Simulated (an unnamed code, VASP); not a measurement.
# How long does PBE0 take for Ba3PbO?

The system is a crystal of composition Ba3PbO. A run at the PBE0 level (5 atoms, 4×4×4 k mesh) needed 29 s in the unnamed code, on one NVIDIA H100 GPU and 2 threads of an AMD EPYC 7R13 (Zen 3).

Cell: 5 atoms, space group Pm-3m, edges of 5.487 Å, angles of 90°, 33.03 Å³ per atom. Single points with forces and stress, computed with the unnamed code. Settings: a 4×4×4 k mesh; no spin polarisation.

| Method | Basis | Gap (eV) | Pressure (GPa) | Wall time | Hardware |
| --- | --- | --- | --- | --- | --- |
| PBE | PAW, 420 eV | none | 0.6 | 1.2 s | 4 threads, Arm Neoverse V2 |
| r²SCAN | PAW, 500 eV | none | 0.0 | 11 s | 2 threads, Arm Neoverse N1 |
| PBE0 | PAW, 420 eV | none | −0.1 | 29 s | 1 × NVIDIA H100 + 2 threads, AMD EPYC 7R13 (Zen 3) |

No ratio to PBE is drawn for r²SCAN or PBE0, since the runs differ in hardware or settings.

Starting cell: 5 atoms, space group Pm-3m, edges of 5.411 Å, angles of 90°, 31.69 Å³ per atom. Relaxation of cell and atoms, run with VASP 6.6.1. Settings: plane waves to 660 eV with PAW (Ba_sv, O, Pb_d); a 4×4×4 k mesh; no spin polarisation. r²SCAN+rVV10 result: relaxed volume 33.09 Å³/atom, no gap.

r²SCAN+rVV10 includes a first relaxation with PBE.

Each step of the r²SCAN+rVV10 run was launched with `mpirun -np 1 vasp_std > vasp.out`.

Times are wall-clock times, each measured once on a shared host, where other jobs can slow it. Other jobs may have used the GPU too. The times of the unnamed code are those of a development build of December 2026. The results hold for the settings shown, and need not be converged.
